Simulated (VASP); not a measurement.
# What PBEsol and r²SCAN cost for Ga2Sb2

The system is a slab of composition Ga2Sb2. A run at the r²SCAN level (4 atoms, 3×3×1 k mesh) took 4.7 min in VASP, with 1 MPI rank on an AMD EPYC 7R43 (Zen 3).

Starting cell: 4 atoms, edges of 6.118, 4.326 and 18.163 Å, angles of 90°. Relaxation of the atoms, computed with VASP 6.6.1. Settings: plane waves to 520 eV with PAW (Ga_d, Sb); a 6×8×1 k mesh; no spin polarisation. PBEsol took 21 min with 8 MPI ranks on an AMD EPYC 7R43 (Zen 3). Result: gap 0.95 eV.

Another structure of this composition: 4 atoms, edges of 4.236, 4.236 and 17.690 Å, angles of 90°, 90° and 93.9°. Single point with forces and stress, run with VASP 6.6.1. Settings: plane waves to 440 eV with PAW (Ga_d, Sb); a 3×3×1 k mesh; no spin polarisation. r²SCAN took 4.7 min with 1 MPI rank on an AMD EPYC 7R43 (Zen 3). Result: no gap, largest force 0.939 eV/Å.

The forces show that the atoms are well away from equilibrium. The time of r²SCAN includes a first step with PBE, which took 58 s. A busy host probably lengthened the run of r²SCAN.

Each step of the r²SCAN run was launched with `mpirun -np 1 vasp_std > vasp.out`.

Each time is the wall time of a single run on a shared host, where other jobs can slow it. Gaps lie between the cell's highest filled and lowest empty level on the k mesh. The 3×3×1 mesh is coarse, and a denser one would cost more. Results belong to these settings; their convergence is not shown here.
